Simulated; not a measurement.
CHCl2SiSn: results and run times by method

CHCl2SiSn (SMILES Cl[Si]=[CH][Sn][Cl]) has 6 atoms, and is taken here as neutral and with spin multiplicity 2. A run at the CCSD(T)/def2-SVP level (99 basis functions) took 44 s, on 2 threads of an Arm Neoverse V2. Every run below took under five minutes.

Neighbour distances include: Sn–Cl 2.41 Å, Sn–C 2.16 Å, Si–Cl 2.10 Å, Si–C 1.73 Å. Single points, computed with an electronic-structure code. Settings: unrestricted; core potential. Each one ran with 2 threads of an Arm Neoverse V2.

Method   Basis                       Energy (hartree)  Correlation energy (hartree)  Wall time  Notes
MP2      def2-TZVPP (221 functions)  −1460.73691       −0.92858                      70 s       20 frozen orbitals
CCSD(T)  def2-SVP (99 functions)     −1459.96168       −0.62570                      44 s       20 frozen orbitals

No ratio is drawn from the two times, since the runs differ in settings. ⟨S²⟩ of the unrestricted determinant reaches 0.98, against 0.75 for a pure spin state.

Another geometry was used too. Neighbour distances include: Sn–Cl 2.39 Å, Sn–C 2.24 Å, Si–Cl 2.06 Å, Si–C 1.80 Å. Single point, computed with an electronic-structure code. Settings: def2-SVP (99 functions); unrestricted; no search from other starts; core potential. r²SCAN-D4 took 5.7 s on 2 threads of an Arm Neoverse V2. Result: energy −1462.47234 hartree.

The CCSD(T)/def2-SVP run was launched with:
    dft run input.yaml --threads 2 --pin off --max-ram 4350MiB --events-out events.jsonl --progress --plain --runs-dir runs

Times are wall-clock times, each measured once on a shared host, where other jobs can slow it. The times of the program are those of a development build of December 2026. Unless noted, its times include a search for a lower state from other starts. The results hold for the settings shown, and need not be converged.
